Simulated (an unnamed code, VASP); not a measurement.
# Sr8Zr6GaO24: results and run times by method

The system is a supercell of composition Sr8Zr6GaO24. A run at the HSE06 level (39 atoms, 1×1×1 shifted k mesh) took 15 s in the unnamed code, on one NVIDIA GB200 GPU and 8 threads of an Arm Neoverse V2.

Cell: 39 atoms, edges of 8.260 Å, angles of 90°, 14.45 Å³ per atom. Single point with forces, populations and analysis of states, run with the unnamed code. Settings: plane waves to 420 eV with PAW; a 1×1×1 shifted k mesh; spin-polarised; symmetry off; total moment held. HSE06 took 15 s on one NVIDIA GB200 GPU and 8 threads of an Arm Neoverse V2. Result: gap 0.15 eV, largest force 0.595 eV/Å, net moment 1.00 μB.

At one k point in this cell, the results of HSE06 may be off. The forces show that the atoms are well away from equilibrium.

Cell: 39 atoms, edges of 8.260 Å, angles of 90°, 14.45 Å³ per atom. Its atoms' positions may differ from those above. Single point with forces, stress, populations and fields on a grid, computed with VASP 6.6.1. Settings: plane waves to 520 eV with PAW (Ga_d, O, Sr_sv, Zr_sv); a 1×1×1 shifted k mesh; spin-polarised; symmetry off; PBEsol. Result: pressure −3.4 GPa, largest force 0.077 eV/Å, net moment 4.98 μB.

The HSE06 run was launched with `dft run in.yaml --threads 8 --pin off --max-ram 118750MiB --runs-dir r --events-out ev --progress --plain --backend cuda --devices 0, --max-vram 170GiB`.

Times are wall-clock times, each measured once on a shared host, where other jobs can slow it. Other jobs may have used the GPU too. The times of the unnamed code are those of a development build of December 2026. With spin, its times can include a search for a lower state. Gaps lie between the cell's highest filled and lowest empty level on the k mesh. The 1×1×1 mesh is coarse, and a denser one would cost more. Some runs may not have reached the lowest state. Results belong to these settings; their convergence is not shown here.
